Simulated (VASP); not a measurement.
# The cost of calculations on Ga2Al6Sb8

The system is an interface cell of composition Ga2Al6Sb8. A run at the HSE06 level (16 atoms, 4×4×1 k mesh) finished in 98 min in VASP, with 1 MPI rank on an AMD EPYC (Zen 5).

Cell: 16 atoms, edges of 4.354, 4.354 and 24.505 Å, angles of 90°. Single points with forces and stress, run with VASP 6.6.1. Settings: plane waves to 400 eV with PAW (Al, Ga_d, Sb); no spin polarisation. Each run used 1 MPI rank on an AMD EPYC (Zen 5).
- PBEsol (6×6×1 mesh): 3.9 min; gap 0.92 eV, largest force 0.023 eV/Å
- HSE06 (4×4×1 mesh; PRECFOCK = Fast; also fields on a grid): 98 min; gap 1.62 eV, largest force 0.052 eV/Å

No cost ratio is given, since the runs differ in settings. The time of HSE06 includes a first step with PBE, which took 2.2 min.

Each step of the HSE06 run was launched with `mpirun -np 1 vasp_std > vasp.out`.

Each time is the wall time of a single run on a shared host, where other jobs can slow it. Gaps lie between the cell's highest filled and lowest empty level on the k mesh. The results hold for the settings shown, and need not be converged.
